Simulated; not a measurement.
# Ga31SiN32 at 2 levels of theory: results, times and hardware

The system is a supercell of composition Ga31SiN32 with a charge of −1 per cell. A run at the HSE06 level (64 atoms, 1×1×1 shifted k mesh) needed 14 s, on one NVIDIA GB200 GPU and 8 threads of an Arm Neoverse V2. Every run below took under a minute.

Cell: 64 atoms, edges of 8.996 Å, angles of 90°, 11.38 Å³ per atom. Single point with forces, populations and analysis of states, run with an electronic-structure code. Settings: plane waves to 420 eV with PAW; a 1×1×1 shifted k mesh; no spin polarisation; symmetry off. HSE06 took 14 s on one NVIDIA GB200 GPU and 8 threads of an Arm Neoverse V2. Result: gap 1.26 eV, largest force 0.145 eV/Å.

At one k point in this cell, the results of HSE06 may be off.

Starting cell: 64 atoms, edges of 8.996 Å, angles of 90°, 11.38 Å³ per atom. Its atoms' positions may differ from those above. Relaxation of the atoms, run with an electronic-structure code. Further output: populations. Settings: plane waves to 420 eV with PAW; a 1×1×1 shifted k mesh; no spin polarisation; symmetry off. PBEsol took 3.6 s on one NVIDIA GB200 GPU and 8 threads of an Arm Neoverse V2. Result: gap 1.01 eV.

The HSE06 run was launched with `dft run in.yaml --threads 8 --pin off --max-ram 118750MiB --runs-dir r --events-out ev --progress --plain --backend cuda --devices 0, --max-vram 170GiB`.

Each time is the wall time of a single run on a host shared with other jobs, which makes it rough. Other jobs may have used the GPU too. The program was a development build of December 2026, and later builds may differ in speed. Gaps lie between the cell's highest filled and lowest empty level on the k mesh. The 1×1×1 mesh is coarse, and a denser one would cost more. Results belong to these settings; their convergence is not shown here.
